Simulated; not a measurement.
How long does revPBE0 take for CH5BrHfO2?

CH5BrHfO2 has 10 atoms, and is taken here with a charge of −1 and with spin multiplicity 2. A run at the revPBE0-D3(BJ)-ATM/x2c-TZVPPall level (308 basis functions) took 13 s, on one NVIDIA H100 GPU and 2 threads of an AMD EPYC 7R13 (Zen 3). Every run below took under a minute.

Neighbour distances include: Hf–Br 2.53 Å, Hf–O 1.91 Å, Hf–C 2.21 Å, O–H 0.95 Å. Single point, computed with an electronic-structure code. Settings: x2c-TZVPPall (308 functions); unrestricted; scalar-relativistic. revPBE0-D3(BJ)-ATM took 13 s on one NVIDIA H100 GPU and 2 threads of an AMD EPYC 7R13 (Zen 3). Result: energy −17878.41663 hartree.

Another geometry was used too. Neighbour distances include: Hf–Br 2.42 Å, Hf–O 1.81 to 1.96 Å, Hf–C 2.39 Å, O–H 0.93 to 1.07 Å. The geometry need not be a minimum. Single point, computed with an electronic-structure code. Settings: def2-TZVP (211 functions); unrestricted; core potential. LC-ωPBE took 27 s on 2 threads of an AMD EPYC 7R13 (Zen 3). Result: energy −2813.49076 hartree.

The revPBE0-D3(BJ)-ATM/x2c-TZVPPall run was launched with:
    dft run in.yaml --threads 2 --pin off --events-out ev --progress --plain --max-ram 22528MiB --backend cuda --devices 0, --max-vram 18GiB

Times are wall-clock times, each measured once on a shared host, where other jobs can slow it. Other jobs may have used the GPU too. The times of the program are those of a development build of December 2026. Unless noted, its times include a search for a lower state from other starts. Results belong to these settings; their convergence is not shown here.
